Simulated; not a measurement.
# What PBE and r²SCAN cost for SrPt3O4

The system is a crystal of composition SrPt3O4. A relaxation of cell and atoms at the r²SCAN level (16 atoms, 6×6×6 k mesh) finished in 4.7 min, on 1 thread of an Arm Neoverse V1.

Starting cell: 16 atoms, space group Pm-3n, edges of 5.924 Å, angles of 90°, 12.99 Å³ per atom. Relaxations of cell and atoms, run with an electronic-structure code. Settings: a 6×6×6 k mesh; no spin polarisation.
- PBE (plane waves to 420 eV with PAW): 79 s on 1 thread of an Arm Neoverse V2; relaxed volume 13.00 Å³/atom, no gap
- r²SCAN (plane waves to 500 eV with PAW): 4.7 min on 1 thread of an Arm Neoverse V1; relaxed volume 12.66 Å³/atom, no gap

No ratio is drawn from the two times, since the runs differ in hardware and settings.

The r²SCAN run was launched with `dft run input.yaml --threads 1 --pin off --max-ram 2560MiB --backend cpu --events-out ev --progress --plain --runs-dir out`.

Each time is the wall time of a single run on a shared host, where other jobs can slow it. The times of the program are those of a development build of December 2026. Results belong to these settings; their convergence is not shown here.
